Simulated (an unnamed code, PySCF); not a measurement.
# C5H6ClFO2 at 5 levels of theory: results, times and hardware

C5H6ClFO2 (SMILES CC(=O)OC=C(F)CCl) has 15 atoms, and is taken here as neutral and with spin multiplicity 1. A run at the CCSD(T)/def2-SVP level (160 basis functions) took 68 s in the unnamed code, on 4 threads of an Arm Neoverse V1.

Neighbour distances include: C–Cl 1.80 Å, C–F 1.35 Å, C–O 1.20 to 1.36 Å, C–C 1.33 to 1.50 Å. NMR calculations, computed with PySCF 2.14.0 (with in-house routines). Settings: density fitting. Hardware for each run: 1 thread of an Intel Xeon Platinum 8488C (Sapphire Rapids).
- PW91 (pcSseg-0, 97 functions): mean C shielding 80.5 ppm, mean H shielding 29.17 ppm, HOMO–LUMO gap 4.13 eV
- PBE0 (pcSseg-1, 190 functions; also field gradients): mean C shielding 81.1 ppm, mean H shielding 27.89 ppm, HOMO–LUMO gap 6.37 eV

Another geometry was used too. Neighbour distances include: C–Cl 1.82 Å, C–F 1.35 Å, C–O 1.21 to 1.39 Å, C–C 1.35 to 1.50 Å. Single points, run with the unnamed code. Hardware for each run: 4 threads of an Arm Neoverse V1.
- MP2 (def2-TZVPP, 374 functions; 13 frozen orbitals): 14 s; energy −903.37312 hartree, correlation energy −1.70465 hartree
- CCSD(T) (def2-SVP, 160 functions; 13 frozen orbitals): 68 s; energy −902.43389 hartree, correlation energy −1.44747 hartree

No ratio is drawn from the two times, since the runs differ in settings.

Another geometry was used too. Neighbour distances include: C–Cl 1.80 Å, C–F 1.35 Å, C–O 1.20 to 1.37 Å, C–C 1.33 to 1.50 Å. Single point, computed with the unnamed code. Settings: def2-SVP (160 functions); no search from other starts. r²SCAN-D4 took 2.0 s on 4 threads of an Arm Neoverse V1. Result: energy −903.88099 hartree.

The CCSD(T)/def2-SVP run was launched with `dft run input.yaml --threads 4 --pin off --max-ram 7830MiB --events-out events.jsonl --progress --plain --runs-dir runs`.

Each time is the wall time of a single run on a shared host, where other jobs can slow it. The times of the unnamed code are those of a development build of December 2026. Unless noted, its times include a search for a lower state from other starts. Results belong to these settings; their convergence is not shown here.
